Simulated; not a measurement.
# C12H16Hf6O32: results and run times by method

C12H16Hf6O32 has 66 atoms, and is taken here with a charge of −1 and with spin multiplicity 2. A run at the PBE0-D4/def2-TZVP level (1700 basis functions) took 27 s, on one NVIDIA H100 GPU and 11 threads of an AMD EPYC 7R13 (Zen 3).

Neighbour distances include: Hf–Hf 3.54 Å, Hf–O 2.07 to 2.27 Å, C–O 1.26 Å, O–H 0.97 Å. Single points, computed with an electronic-structure code. Settings: def2-TZVP (1700 functions); unrestricted; no search from other starts; density fitting; core potential. Each one ran with one NVIDIA H100 GPU and 11 threads of an AMD EPYC 7R13 (Zen 3).
- PBE-D4 (started from an earlier run): 19 s; energy −3162.91722 hartree
- PBE0-D4: 27 s; energy −3162.63071 hartree
- r²SCANh-D4 (started from an earlier run): 34 s; energy −3164.29642 hartree

No ratio to PBE-D4 is drawn for PBE0-D4 or r²SCANh-D4, because of different settings or a start from an earlier run. The highest filled level lies above zero in at least one run, where the extra charge is then held only by the finite basis.

The PBE0-D4 run was launched with `dft run in.yaml --threads 11 --pin off --events-out ev --progress --plain --max-ram 174080MiB --backend cuda --devices 0, --max-vram 75GiB`.

Times are wall-clock times, each measured once on a shared host, where other jobs can slow it. The program was a development build of December 2026, and later builds may differ in speed. The results hold for the settings shown, and need not be converged.
